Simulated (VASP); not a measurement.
# The cost of calculations on CsSiI3

The system is a crystal of composition CsSiI3. A run at the r²SCAN level (5 atoms, 6×6×6 k mesh) finished in 6.2 min in VASP, with 1 MPI rank on an Intel Xeon. Every run below took under ten minutes.

Cell: 5 atoms, space group R3m, edges of 6.134 Å, angles of 87.5°, 46.02 Å³ per atom. Single points with forces and stress, run with VASP 6.6.1. Settings: a 6×6×6 k mesh; no spin polarisation.

| Method | Basis | Gap (eV) | Pressure (GPa) | Largest force (eV/Å) | Wall time | Hardware | Notes |
| --- | --- | --- | --- | --- | --- | --- | --- |
| LDA | PAW (Cs_sv, I, Si), 520 eV | 0.75 | −1.8 | 0.059 | 2.2 min | 1 MPI rank, Intel Xeon Platinum 8488C (Sapphire Rapids) | also fields on a grid |
| PBEsol | PAW (Cs_sv, I, Si), 500 eV | 0.77 | −1.1 | 0.088 | 93 s | 1 MPI rank, Intel Xeon | also fields on a grid |
| r²SCAN | PAW (Cs_sv, I, Si), 550 eV | 1.06 | −0.4 | 0.032 | 6.2 min | 1 MPI rank, Intel Xeon |  |

No ratio to LDA is drawn for r²SCAN, since the runs differ in hardware and settings. The time of r²SCAN includes a first step with PBE, which took 98 s.

Each step of the r²SCAN run was launched with `mpirun -np 1 vasp_std > vasp.out`.

Each time is the wall time of a single run on a shared host, where other jobs can slow it. Gaps are read on the k mesh, which can miss the band edges. Results belong to these settings; their convergence is not shown here.
